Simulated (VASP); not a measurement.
# The cost of calculations on LaGa6N3

The system is a crystal of composition LaGa6N3. A run at the HSE06 level (10 atoms, 2×2×2 k mesh) took 17 min in VASP, with 4 MPI ranks on an AMD EPYC 7R13 (Zen 3).

Cell: 10 atoms, space group R3m, edges of 7.490 Å, angles of 115.4°, 22.60 Å³ per atom. Single points with forces and stress, computed with VASP 6.6.1. Settings: plane waves to 520 eV with PAW (Ga_d, La, N); no spin polarisation.

| Method | k mesh | Gap (eV) | Pressure (GPa) | Largest force (eV/Å) | Wall time | Hardware | Notes |
| --- | --- | --- | --- | --- | --- | --- | --- |
| PBE | 6×6×6 | 0.69 | 37.3 | 17.960 | 21 min | 1 MPI rank, Intel Xeon |  |
| HSE06 | 2×2×2 | 1.35 | 37.4 | 17.660 | 17 min | 4 MPI ranks, AMD EPYC 7R13 (Zen 3) | PRECFOCK = Fast; also fields on a grid |

No cost ratio is given, since the runs differ in hardware and settings. The forces show that the atoms are well away from equilibrium. The time of HSE06 includes a first step with PBE, which took 98 s.

Each step of the HSE06 run was launched with `mpirun -np 4 vasp_std > vasp.out`.

Times are wall-clock times, each measured once on a shared host, where other jobs can slow it. Gaps are read on the k mesh, which can miss the band edges. The 2×2×2 mesh is coarse, and a denser one would cost more. The results hold for the settings shown, and need not be converged.
